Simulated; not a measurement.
# What HF and r²SCAN cost for C5H5BO2

C5H5BO2 (SMILES C#CC1=[O+][BH2-]OC=C1) has 13 atoms, and is taken here as neutral and with spin multiplicity 1. A run at the r²SCAN-D4/def2-SVP level (137 basis functions) took 1.4 s, on 4 threads of an Arm Neoverse V2. Every run below took under ten seconds.

Neighbour distances include: C–O 1.26 to 1.27 Å, B–O 1.54 to 1.55 Å, C–C 1.20 to 1.43 Å, C–H 1.05 to 1.09 Å. Single points, run with an electronic-structure code. Each run used 4 threads of an Arm Neoverse V2.

| Method | Basis | Energy (hartree) | Wall time | Notes |
| --- | --- | --- | --- | --- |
| r²SCAN-D4 | def2-SVP (137 functions) | −368.30604 | 1.4 s | no search from other starts |
| HF | STO-3G (45 functions) | −361.92917 | 0.16 s |  |

No ratio is drawn from the two times, since the runs differ in settings.

The r²SCAN-D4/def2-SVP run was launched with `dft run input.yaml --threads 4 --pin off --max-ram 7830MiB --events-out events.jsonl --progress --plain --runs-dir runs`.

Times are wall-clock times, each measured once on a shared host, where other jobs can slow it. The program was a development build of December 2026, and later builds may differ in speed. Unless noted, its times include a search for a lower state from other starts. Results belong to these settings; their convergence is not shown here.
